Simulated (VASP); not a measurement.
# ThIr at 2 levels of theory: results, times and hardware

The system is a crystal of composition ThIr. A run at the HSE06 level (2 atoms, 6×6×6 k mesh) took 87 min in VASP, with 1 MPI rank on an Intel Xeon.

Cell: 2 atoms, space group Pm-3m, edges of 3.579, 3.579 and 3.577 Å, angles of 90°, 22.91 Å³ per atom. Single points with forces and stress, computed with VASP 6.6.1. Settings: no spin polarisation.

| Method | Basis | k mesh | Gap (eV) | Pressure (GPa) | Wall time | Hardware | Notes |
| --- | --- | --- | --- | --- | --- | --- | --- |
| PBE | PAW (Ir, Th), 500 eV | 10×10×10 | none | 0.2 | 84 s | 1 MPI rank, AMD EPYC (Zen 5) |  |
| HSE06 | PAW (Ir, Th), 400 eV | 6×6×6 | none | −1.8 | 87 min | 1 MPI rank, Intel Xeon | also fields on a grid |

No ratio is drawn from the two times, since the runs differ in hardware and settings. The time of HSE06 includes a first step with PBE, which took 8.7 s.

Each step of the HSE06 run was launched with `mpirun -np 1 vasp_std > vasp.out`.

Each time is the wall time of a single run on a host shared with other jobs, which makes it rough. The results hold for the settings shown, and need not be converged.
